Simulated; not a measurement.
# How long does CCSD(T) take for C5H6N2S?

C5H6N2S (SMILES C=Cc1cnsc1N) has 14 atoms, and is taken here as neutral and with spin multiplicity 1. A run at the CCSD(T)/def2-SVP level (146 basis functions) took 31 s, on 4 threads of an Arm Neoverse V1. Every run below took under a minute.

Neighbour distances include: N–S 1.68 Å, C–S 1.74 Å, C–N 1.31 to 1.37 Å, C–C 1.35 to 1.45 Å. Single points, computed with an electronic-structure code. Each one ran with 4 threads of an Arm Neoverse V1.
- MP2 (def2-TZVPP, 343 functions; 12 frozen orbitals): 11 s; energy −700.71905 hartree, correlation energy −1.37748 hartree
- CCSD(T) (def2-SVP, 146 functions; 12 frozen orbitals): 31 s; energy −700.07095 hartree, correlation energy −1.21568 hartree

No ratio is drawn from the two times, since the runs differ in settings.

Another geometry was used too. Neighbour distances include: N–S 1.64 Å, C–S 1.73 Å, C–N 1.30 to 1.37 Å, C–C 1.33 to 1.45 Å. Single point, run with an electronic-structure code. Settings: def2-SVP (146 functions); no search from other starts. r²SCAN-D4 took 2.0 s on 4 threads of an Arm Neoverse V1. Result: energy −701.25614 hartree.

The CCSD(T)/def2-SVP run was launched with `dft run input.yaml --threads 4 --pin off --max-ram 7830MiB --events-out events.jsonl --progress --plain --runs-dir runs`.

Each time is the wall time of a single run on a shared host, where other jobs can slow it. The times of the program are those of a development build of December 2026. Unless noted, its times include a search for a lower state from other starts. The results hold for the settings shown, and need not be converged.
